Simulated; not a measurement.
Cd14H34S14 at 2 levels of theory: results, times and hardware

Cd14H34S14 has 62 atoms, and is taken here as neutral and with spin multiplicity 3, which need not be its ground state. A run at the PBE0-D4/def2-TZVP level (1282 basis functions) needed 48 s, on one NVIDIA H100 GPU and 11 threads of an AMD EPYC 7R13 (Zen 3). Every run below took under a minute.

Neighbour distances include: Cd–Cd 3.11 to 3.16 Å, Cd–S 2.48 to 3.06 Å, Cd–H 1.68 to 2.11 Å, S–H 1.36 to 1.44 Å. No bond of normal length joins Cd14H30S14, H2 and H2, which come within 2.27 Å. Single points, run with an electronic-structure code. Settings: def2-TZVP (1282 functions); unrestricted; no search from other starts; density fitting; core potential. Each one ran with one NVIDIA H100 GPU and 11 threads of an AMD EPYC 7R13 (Zen 3).

Method   Energy (hartree)  Wall time  Notes
PBE-D4   −7942.03596       28 s       started from an earlier run
PBE0-D4  −7942.35214       48 s

No cost ratio is given, since the runs differ in settings.

The PBE0-D4 run was launched with:
    dft run in.yaml --threads 11 --pin off --events-out ev --progress --plain --max-ram 174080MiB --backend cuda --devices 0, --max-vram 75GiB

Each time is the wall time of a single run on a host shared with other jobs, which makes it rough. The times of the program are those of a development build of December 2026. Results belong to these settings; their convergence is not shown here.
